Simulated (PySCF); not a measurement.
# What PW91 and PBE0 cost for C4H14AsB

C4H14AsB (SMILES C[BH2-][AsH2+]CCC) has 20 atoms, and is taken here as neutral and with spin multiplicity 1. A TDDFT calculation at the PBE0/def2-SVPD level (250 basis functions) finished in 51 s in PySCF, on 1 thread of an Arm Neoverse V1. Every run below took under a minute.

Neighbour distances include: C–As 1.97 Å, B–As 2.15 Å, C–C 1.52 Å, B–C 1.62 Å. TDDFT calculations with polarisability, computed with PySCF 2.14.0 (with in-house routines). Settings: def2-SVPD (250 functions); density fitting. Each run used 1 thread of an Arm Neoverse V1.

| Method | Lowest singlet excitation (eV) | HOMO–LUMO gap (eV) | Wall time | Notes |
| --- | --- | --- | --- | --- |
| PW91 | 6.15 | 6.09 | 35 s | 1 singlet and 5 triplets; continuum solvent, benzene |
| PBE0 | 6.87 | 7.91 | 51 s | 6 singlets and 2 triplets |

No ratio is drawn from the two times, since the runs differ in settings.

Times are wall-clock times, each measured once on a host shared with other jobs, which makes it rough. Results belong to these settings; their convergence is not shown here.
